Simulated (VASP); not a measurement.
# Ba3MgTaNbO9: results and run times by method

The system is a crystal of composition Ba3MgTaNbO9. A run at the r²SCAN level (15 atoms, 5×5×4 k mesh) needed 40 min in VASP, with 1 MPI rank on an Intel Xeon Platinum 8259CL (Cascade Lake).

Cell: 15 atoms, space group P3m1, edges of 5.852, 5.852 and 7.191 Å, angles of 90°, 90° and 120°, 14.22 Å³ per atom. Single points with forces, stress and field gradients, computed with VASP 6.6.1. Settings: plane waves to 520 eV with PAW (Ba_sv, Mg, Nb_sv, O, Ta_pv); a 5×5×4 k mesh.
- PBE+SOC (noncollinear spin; also populations): 11 min with 4 MPI ranks on an Intel Xeon Platinum 8488C (Sapphire Rapids); pressure −1.5 GPa, largest force 0.560 eV/Å
- revPBE (no spin polarisation): 5.3 min with 1 MPI rank on an Intel Xeon Platinum 8375C (Ice Lake); gap 2.90 eV, pressure 1.1 GPa, largest force 0.543 eV/Å
- r²SCAN (no spin polarisation): 40 min with 1 MPI rank on an Intel Xeon Platinum 8259CL (Cascade Lake); gap 3.28 eV, pressure −4.8 GPa, largest force 0.738 eV/Å

No ratio to PBE+SOC is drawn for r²SCAN, since the runs differ in hardware and settings. The gap is 0.38 eV wider with r²SCAN than with revPBE. The forces show that the atoms are well away from equilibrium. The time of r²SCAN includes a first step with PBE, which took 8.2 min.

Each step of the r²SCAN run was launched with `mpirun -np 1 vasp_std > vasp.out`.

Times are wall-clock times, each measured once on a host shared with other jobs, which makes it rough. Gaps are read on the k mesh, which can miss the band edges. The results hold for the settings shown, and need not be converged.
